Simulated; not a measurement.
# Timings for Ti2Sn: PBE and r²SCAN

The system is a crystal of composition Ti2Sn. A relaxation of cell and atoms at the r²SCAN level (3 atoms, 6×6×6 k mesh) took 19 s, on 1 thread of an Arm Neoverse V2. Every run below took under a minute.

Starting cell: 3 atoms, space group Fm-3m, edges of 4.214 Å, angles of 60°, 17.64 Å³ per atom. Relaxations of cell and atoms, run with an electronic-structure code. Settings: a 6×6×6 k mesh; no spin polarisation.

| Method | Basis | Relaxed volume (Å³/atom) | Gap (eV) | Wall time | Hardware |
| --- | --- | --- | --- | --- | --- |
| PBE | PAW, 420 eV | 22.06 | none | 12 s | 1 thread, Arm Neoverse V1 |
| r²SCAN | PAW, 500 eV | 21.86 | none | 19 s | 1 thread, Arm Neoverse V2 |

No cost ratio is given, since the runs differ in hardware and settings.

The r²SCAN run was launched with `dft run input.yaml --threads 1 --pin off --max-ram 3072MiB --backend cpu --events-out ev --progress --plain --runs-dir out`.

Each time is the wall time of a single run on a shared host, where other jobs can slow it. The program was a development build of December 2026, and later builds may differ in speed. Results belong to these settings; their convergence is not shown here.
